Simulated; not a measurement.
CHBOZn: results and run times by method

CHBOZn has 5 atoms, and is taken here as neutral and with spin multiplicity 1. A run at the B3LYP-D4/def2-TZVPP level (171 basis functions) finished in 56 s, on 2 threads of an AMD EPYC 9R45 (Zen 5).

Neighbour distances: Zn–O 1.72 Å, Zn–C 1.82 Å, B–C 1.38 Å, B–H 1.17 Å. Single points, computed with an electronic-structure code. Settings: def2-TZVPP (171 functions). Each one ran with 2 threads of an AMD EPYC 9R45 (Zen 5).

Method     Energy (hartree)  HOMO–LUMO gap (eV)  Wall time
PBE-D4     −1917.58224       –                   44 s
r²SCAN-D4  −1917.91182       –                   61 s
B3LYP-D4   −1918.05359       –                   56 s
PBE0-D4    −1917.56508       1.55                48 s
ωB97M-V    −1917.81727       –                   4.3 min

At the same numerical settings on the same kind of machine, r²SCAN-D4 took about 1.4 times as long as PBE-D4, and ωB97M-V about 5.9 times.

The B3LYP-D4 run was launched with:
    dft run in.yaml --threads 2 --pin off --events-out ev --progress --plain --max-ram 4352MiB

Times are wall-clock times, each measured once on a host shared with other jobs, which makes it rough. The program was a development build of December 2026, and later builds may differ in speed. Unless noted, its times include a search for a lower state from other starts. Results belong to these settings; their convergence is not shown here.
